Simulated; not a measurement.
# Timings for NdMnAsO: PBEsol and r²SCAN

The system is a crystal of composition NdMnAsO. A run at the r²SCAN level (8 atoms, 8×8×4 k mesh) finished in 2.5 min, on 8 threads of an Intel Xeon Platinum 8259CL (Cascade Lake). Every run below took under ten minutes.

Starting cell: 8 atoms, space group P4/nmm, edges of 4.159, 4.159 and 9.159 Å, angles of 90°, 19.80 Å³ per atom. Relaxation of cell and atoms, computed with an electronic-structure code. Settings: plane waves to 420 eV with PAW; a 6×6×2 k mesh; no spin polarisation. PBEsol took 5.4 min on 1 thread of an AMD EPYC (Zen 3). Result: relaxed volume 14.96 Å³/atom, no gap.

Another cell: 8 atoms, space group P4/nmm, edges of 4.104, 4.104 and 8.844 Å, angles of 90°, 18.62 Å³ per atom. Single point with forces and stress, run with an electronic-structure code. Settings: plane waves to 500 eV with PAW; an 8×8×4 k mesh; no spin polarisation. r²SCAN took 2.5 min on 8 threads of an Intel Xeon Platinum 8259CL (Cascade Lake). Result: no gap, pressure −15.0 GPa, largest force 2.370 eV/Å.

The forces show that the atoms are well away from equilibrium.

The r²SCAN run was launched with `dft run input.yaml --threads 8 --pin off --max-ram 22528MiB --backend cpu --events-out ev --progress --plain --runs-dir out`.

Times are wall-clock times, each measured once on a host shared with other jobs, which makes it rough. The program was a development build of December 2026, and later builds may differ in speed. The results hold for the settings shown, and need not be converged.
